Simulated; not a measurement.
# C3H7BSSi: results and run times by method

C3H7BSSi (SMILES C#CSB[SiH2]C) has 13 atoms, and is taken here as neutral and with spin multiplicity 1. A geometry optimisation at the B3LYP-D4/cc-pVDZ level (127 basis functions) needed 66 s, on 2 threads of an AMD EPYC 9R14 (Zen 4). Every run below took under five minutes.

Neighbour distances at the start include: C–S 1.77 Å, B–S 1.99 Å, Si–C 1.88 Å, B–Si 1.89 Å. Geometry optimisations, computed with an electronic-structure code.
- PBE-D4 (def2-SVP, 127 functions): 35 s on 4 threads of an Intel Xeon Platinum 8259CL (Cascade Lake); energy −830.15947 hartree, dipole 1.72 D
- B3LYP-D4 (cc-pVDZ, 127 functions): 66 s on 2 threads of an AMD EPYC 9R14 (Zen 4); energy −831.04920 hartree, dipole 1.83 D
- PBE0-D4 (def2-SVP, 127 functions): 83 s on 2 threads of an AMD EPYC 7R43 (Zen 3); energy −830.23935 hartree, dipole 1.87 D

No ratio to PBE-D4/def2-SVP is drawn for B3LYP-D4/cc-pVDZ or PBE0-D4/def2-SVP, since the runs differ in hardware and settings.

The B3LYP-D4/cc-pVDZ run was launched with `dft run input.yaml --threads 2 --pin off --max-ram 3072MiB --backend cpu --events-out ev --progress --plain --runs-dir out`.

Each time is the wall time of a single run on a shared host, where other jobs can slow it. The program was a development build of December 2026, and later builds may differ in speed. Unless noted, its times include a search for a lower state from other starts. The results hold for the settings shown, and need not be converged.
